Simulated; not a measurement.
# Timings for C2H8AlNSi: B3LYP and PBE0

C2H8AlNSi (SMILES C=C[NH][AlH][SiH3]) has 13 atoms, and is taken here as neutral and with spin multiplicity 3, which need not be its ground state. A run at the PBE0-D3(BJ)-ATM/def2-TZVP level (215 basis functions) needed 40 s, on 4 threads of an AMD EPYC 7B13 (Zen 3). Every run below took under a minute.

Neighbour distances include: Al–Si 2.45 Å, Al–N 1.79 Å, C–N 1.38 Å, C–C 1.33 Å. Single point with forces, run with an electronic-structure code. Settings: cc-pVDZ (118 functions); unrestricted; no search from other starts. B3LYP took 2.1 s on 4 threads of an AMD EPYC 7B13 (Zen 3). Result: energy −667.61037 hartree, dipole 6.15 D.

Another geometry was used too. Neighbour distances include: Al–Si 2.74 Å, Al–N 2.00 Å, C–N 1.55 Å, C–C 1.49 Å. The geometry need not be a minimum. Single point with forces, run with an electronic-structure code. Settings: def2-TZVP (215 functions); restricted open-shell. PBE0-D3(BJ)-ATM took 40 s on 4 threads of an AMD EPYC 7B13 (Zen 3). Result: energy −667.13696 hartree, dipole 2.81 D.

The PBE0-D3(BJ)-ATM/def2-TZVP run was launched with `dft run in.yaml --threads 4 --pin off --events-out ev --progress --plain --max-ram 10444MiB`.

Times are wall-clock times, each measured once on a shared host, where other jobs can slow it. The times of the program are those of a development build of December 2026. Unless noted, its times include a search for a lower state from other starts. Results belong to these settings; their convergence is not shown here.
